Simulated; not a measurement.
# How long does B3LYP take for BNH3Cl3?

BNH3Cl3 has 8 atoms, and is taken here as neutral and with spin multiplicity 1. A geometry optimisation at the B3LYP-D4/def2-SVP level (97 basis functions) needed 17 s, on 2 threads of an Arm Neoverse V1. Every run below took under a minute.

Neighbour distances at the start: B–Cl 1.76 Å, B–N 1.48 Å, Cl–H 1.33 Å, N–H 1.01 Å. No bond of normal length joins BNH2Cl2 and HCl, which come within 2.25 Å. Geometry optimisation, computed with an electronic-structure code. Settings: def2-SVP (97 functions). B3LYP-D4 took 17 s on 2 threads of an Arm Neoverse V1. Result: energy −1461.71323 hartree, dipole 3.45 D.

Neighbour distances at the start: B–Cl 1.76 Å, B–N 1.48 Å, Cl–H 1.33 Å, N–H 1.01 Å. No bond of normal length joins BNH2Cl2 and HCl, which come within 2.25 Å. Geometry optimisation, computed with an electronic-structure code. Settings: def2-SVP (97 functions). r²SCAN-D4 took 13 s on 4 threads of an Intel Xeon at 2.6 GHz (Ice Lake). Result: energy −1461.52730 hartree, dipole 3.60 D.

The B3LYP-D4 run was launched with `dft run input.yaml --threads 2 --pin off --max-ram 3072MiB --backend cpu --events-out ev --progress --plain --runs-dir out`.

Each time is the wall time of a single run on a shared host, where other jobs can slow it. The times of the program are those of a development build of December 2026. Unless noted, its times include a search for a lower state from other starts. The results hold for the settings shown, and need not be converged.
